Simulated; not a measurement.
Ga3B2As at 2 levels of theory: results, times and hardware

The system is a crystal of composition Ga3B2As. A run at the r²SCAN level (6 atoms, 12×12×4 k mesh) finished in 42 s, on 1 thread of an Intel Xeon Platinum 8259CL (Cascade Lake). Every run below took under five minutes.

Cell: 6 atoms, space group P3m1, edges of 3.066, 3.066 and 10.889 Å, angles of 90°, 90° and 120°, 14.78 Å³ per atom. Single points with forces and stress, computed with an electronic-structure code. Settings: a 12×12×4 k mesh; no spin polarisation. Hardware for each run: 1 thread of an Intel Xeon Platinum 8259CL (Cascade Lake).

Method  Basis        Gap (eV)  Pressure (GPa)  Largest force (eV/Å)  Wall time  Notes
PBE     PAW, 420 eV  none      0.0             0.002                 2.6 min    also bands on a path, DOS, Bader charges, populations and fields on a grid
r²SCAN  PAW, 500 eV  none      −2.4            0.138                 42 s

No ratio is drawn from the two times, since the runs differ in settings.

The r²SCAN run was launched with:
    dft run input.yaml --threads 1 --pin off --max-ram 2560MiB --backend cpu --events-out ev --progress --plain --runs-dir out

Each time is the wall time of a single run on a shared host, where other jobs can slow it. The times of the program are those of a development build of December 2026. The results hold for the settings shown, and need not be converged.
